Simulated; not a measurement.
# C2H7OPSi: results and run times by method

C2H7OPSi (SMILES C=C(O)[SiH2]P) has 12 atoms, and is taken here as neutral and with spin multiplicity 1. A run at the CCSD(T)/def2-TZVPP level (275 basis functions) finished in 4.0 min, on 4 threads of an Arm Neoverse V1. Every run below took under five minutes.

Neighbour distances include: Si–P 2.25 Å, Si–C 1.88 Å, C–O 1.36 Å, C–C 1.33 Å. Single points, computed with an electronic-structure code. Each run used 4 threads of an Arm Neoverse V1.

| Method | Basis | Energy (hartree) | Correlation energy (hartree) | HOMO–LUMO gap (eV) | Dipole (D) | Wall time | Notes |
| --- | --- | --- | --- | --- | --- | --- | --- |
| BLYP-D4 | def2-TZVPP (275 functions) | −786.51606 | – | 4.65 | – | 2.7 s |  |
| revPBE-D4 | def2-TZVPP (275 functions) | −786.41259 | – | 4.67 | – | 2.8 s |  |
| B97M-V | def2-TZVPP (275 functions) | −786.37287 | – | 5.14 | – | 12 s |  |
| r²SCAN-D4 | def2-TZVPP (275 functions) | −786.41781 | – | 5.07 | 2.06 | 6.5 s | also forces |
| HF | pcseg-2 (256 functions) | −784.39450 | – | – | 2.19 | 3.9 s | also forces |
| HSE06-D4 | def2-TZVPP (275 functions) | −786.11017 | – | 5.96 | – | 4.8 s |  |
| PBE0-D4 | def2-TZVPP (275 functions) | −786.13256 | – | 6.73 | – | 4.2 s |  |
| ωB97M-V | def2-TZVPP (275 functions) | −786.44184 | – | – | – | 12 s |  |
| PBE-QIDH | def2-TZVPP (275 functions) | −785.92717 | – | – | – | 8.5 s | 13 frozen orbitals |
| MP2 | def2-QZVPP (521 functions) | −785.33797 | −0.90459 | – | – | 34 s | 13 frozen orbitals |
| RPA@PBE | def2-TZVPP (275 functions) | −785.77089 | −1.42880 | – | – | 7.5 s | 13 frozen orbitals |
| CCSD(T) | def2-TZVPP (275 functions) | −785.34365 | −0.93600 | – | – | 4.0 min | 13 frozen orbitals |

With matching settings and hardware, PBE-QIDH/def2-TZVPP took about 3.1 times as long as BLYP-D4/def2-TZVPP, RPA@PBE/def2-TZVPP about 2.8 times and CCSD(T)/def2-TZVPP about 88 times. No ratio to BLYP-D4/def2-TZVPP is drawn for r²SCAN-D4/def2-TZVPP or MP2/def2-QZVPP, since the runs differ in settings.

The CCSD(T)/def2-TZVPP run was launched with `dft run in.yaml --threads 4 --pin off --events-out ev --progress --plain --max-ram 10444MiB`.

Times are wall-clock times, each measured once on a host shared with other jobs, which makes it rough. The times of the program are those of a development build of December 2026. Unless noted, its times include a search for a lower state from other starts. The results hold for the settings shown, and need not be converged.
